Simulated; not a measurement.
# The cost of calculations on Mg3NiSe4

The system is a crystal of composition Mg3NiSe4. A run at the r²SCAN level (8 atoms, 10×10×4 k mesh) needed 15 min, on 1 thread of an Intel Xeon at 2.5 GHz (Skylake/Cascade Lake).

Cell: 8 atoms, space group P-4m2, edges of 4.298, 4.298 and 10.678 Å, angles of 90°, 24.65 Å³ per atom. Single points with forces, stress, bands on a path, DOS, Bader charges and populations, run with an electronic-structure code. Settings: a 10×10×4 k mesh; no spin polarisation. Each run used 1 thread of an Intel Xeon at 2.5 GHz (Skylake/Cascade Lake).

| Method | Basis | Gap (eV) | Pressure (GPa) | Largest force (eV/Å) | Wall time | Notes |
| --- | --- | --- | --- | --- | --- | --- |
| PBE | PAW, 420 eV | none | 0.0 | 0.004 | 11 min |  |
| PBEsol | PAW, 420 eV | none | −2.0 | 0.194 | 10 min |  |
| r²SCAN | PAW, 500 eV | none | −1.3 | 0.031 | 15 min | also fields on a grid |

No ratio to PBE is drawn for r²SCAN, since the runs differ in settings.

The r²SCAN run was launched with `dft run input.yaml --threads 1 --pin off --max-ram 2560MiB --backend cpu --events-out ev --progress --plain --runs-dir out`.

Each time is the wall time of a single run on a shared host, where other jobs can slow it. The times of the program are those of a development build of December 2026. The results hold for the settings shown, and need not be converged.
